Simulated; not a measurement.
# Timings for AlSiH4: PBE, CCSD(T) and more

AlSiH4 has 6 atoms, and is taken here with a charge of +1 and with spin multiplicity 1. A run at the CCSD(T)/def2-TZVPP level (140 basis functions) needed 3.1 s, on 2 threads of an Arm Neoverse V1. Every run below took under ten seconds.

Neighbour distances: Al–Si 2.36 Å, Si–H 1.64 Å, Al–H 1.56 to 1.79 Å. Single points, run with an electronic-structure code. Settings: def2-TZVPP (140 functions). Hardware for each run: 2 threads of an Arm Neoverse V1.

| Method | Energy (hartree) | Correlation energy (hartree) | HOMO–LUMO gap (eV) | Wall time | Notes |
| --- | --- | --- | --- | --- | --- |
| PBE-D4 | −533.73407 | – | – | 1.2 s |  |
| r²SCAN-D4 | −533.96545 | – | – | 2.5 s |  |
| B3LYP-D4 | −534.07511 | – | – | 1.5 s |  |
| PBE0-D4 | −533.78463 | – | 6.89 | 1.5 s |  |
| ωB97M-V | −533.97402 | – | – | 5.0 s |  |
| CCSD(T) | −533.13324 | −0.24276 | – | 3.1 s | 10 frozen orbitals |

On like hardware and at like settings, r²SCAN-D4 took about 2.2 times as long as PBE-D4, ωB97M-V about 4.3 times and CCSD(T) about 2.7 times.

The CCSD(T) run was launched with `dft run in.yaml --threads 2 --pin off --events-out ev --progress --plain --max-ram 4352MiB`.

Each time is the wall time of a single run on a host shared with other jobs, which makes it rough. The times of the program are those of a development build of December 2026. Unless noted, its times include a search for a lower state from other starts. Results belong to these settings; their convergence is not shown here.
